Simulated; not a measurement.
# How long does r²SCAN take for CH3NSiZn?

CH3NSiZn (SMILES [CH]1=N[SiH2][Zn]1) has 7 atoms, and is taken here as neutral and with spin multiplicity 1. A run at the r²SCAN-D4/def2-SVP level (92 basis functions) finished in 2.1 s, on 2 threads of an Arm Neoverse V1.

Neighbour distances include: Zn–Si 2.50 Å, Zn–C 2.17 Å, Si–N 1.73 Å, C–N 1.25 Å. Single points, run with an electronic-structure code. Each run used 2 threads of an Arm Neoverse V1.
- r²SCAN-D4 (def2-SVP, 92 functions; no search from other starts): 2.1 s; energy −2162.96855 hartree
- HF (STO-3G, 40 functions): 1.8 s; energy −2135.67372 hartree

No ratio is drawn from the two times, since the runs differ in settings.

The r²SCAN-D4/def2-SVP run was launched with `dft run input.yaml --threads 2 --pin off --max-ram 4350MiB --events-out events.jsonl --progress --plain --runs-dir runs`.

Each time is the wall time of a single run on a shared host, where other jobs can slow it. The times of the program are those of a development build of December 2026. Unless noted, its times include a search for a lower state from other starts. The results hold for the settings shown, and need not be converged.
